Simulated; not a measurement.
How long does r²SCAN take for MgInH2F?

MgInH2F (SMILES [F][In+][MgH2-]) has 5 atoms, and is taken here as neutral and with spin multiplicity 1. A run at the r²SCAN-D4/def2-SVP level (68 basis functions) needed 1.1 s, on 2 threads of an Arm Neoverse V1.

Neighbour distances: Mg–In 2.96 Å, In–F 2.05 Å, Mg–H 1.63 Å. Single points, computed with an electronic-structure code. Each one ran with 2 threads of an Arm Neoverse V1.

Method     Basis                    Energy (hartree)  Wall time  Notes
r²SCAN-D4  def2-SVP (68 functions)  −491.10290        1.1 s      no search from other starts; core potential
HF         STO-3G (43 functions)    −5979.09085       0.30 s

No cost ratio is given, since the runs differ in settings.

The r²SCAN-D4/def2-SVP run was launched with:
    dft run input.yaml --threads 2 --pin off --max-ram 4350MiB --events-out events.jsonl --progress --plain --runs-dir runs

Each time is the wall time of a single run on a shared host, where other jobs can slow it. The program was a development build of December 2026, and later builds may differ in speed. Unless noted, its times include a search for a lower state from other starts. Results belong to these settings; their convergence is not shown here.
